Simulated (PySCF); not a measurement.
CH3F5OSe: results and run times by method

CH3F5OSe (SMILES CO[Se](F)(F)(F)(F)F) has 11 atoms, and is taken here as neutral and with spin multiplicity 1. An NMR calculation at the PBE0/pcSseg-1 level (175 basis functions) finished in 28 s in PySCF, on 1 thread of an Intel Xeon Platinum 8488C (Sapphire Rapids).

Neighbour distances: Se–F 1.71 to 1.73 Å, Se–O 1.74 Å, C–O 1.42 Å, C–H 1.10 Å. NMR calculations, run with PySCF 2.14.0 (with in-house routines). Settings: pcSseg-1 (175 functions); density fitting. Hardware for each run: 1 thread of an Intel Xeon Platinum 8488C (Sapphire Rapids).

Method   Mean C shielding (ppm)  Mean H shielding (ppm)  HOMO–LUMO gap (eV)  Wall time  Notes
PBE0     123.1                   27.00                   6.63                28 s       also field gradients and fields on a grid
ωB97X-D  123.2                   27.14                   10.38               26 s

No ratio is drawn from the two times, since the runs differ in settings.

Each time is the wall time of a single run on a host shared with other jobs, which makes it rough. Results belong to these settings; their convergence is not shown here.
